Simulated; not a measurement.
C5H8Cl2PTi: results and run times by method

C5H8Cl2PTi has 17 atoms, and is taken here with a charge of +1 and with spin multiplicity 1. A run at the PBE0-D4/def2-TZVP level (359 basis functions) took 20 s, on 4 threads of an Arm Neoverse V1. Every run below took under a minute.

Neighbour distances include: Ti–Cl 2.27 to 2.28 Å, Ti–P 2.52 Å, Ti–C 2.28 to 2.40 Å, C–C 1.42 to 1.43 Å. Single points, computed with an electronic-structure code. Settings: def2-TZVP (359 functions); no search from other starts. Each one ran with 4 threads of an Arm Neoverse V1.

Method      Energy (hartree)  HOMO–LUMO gap (eV)  Wall time  Notes
PBE-D4      −2305.61539       2.15                11 s       started from an earlier run
PBE0-D4     −2305.74032       4.20                20 s
r²SCAN0-D4  −2306.30875       4.40                30 s       started from an earlier run

No ratio to PBE-D4 is drawn for PBE0-D4 or r²SCAN0-D4, because of different settings or a start from an earlier run.

The PBE0-D4 run was launched with:
    dft run in.yaml --threads 4 --pin off --events-out ev --progress --plain --max-ram 6963MiB

Each time is the wall time of a single run on a host shared with other jobs, which makes it rough. The program was a development build of December 2026, and later builds may differ in speed. The results hold for the settings shown, and need not be converged.
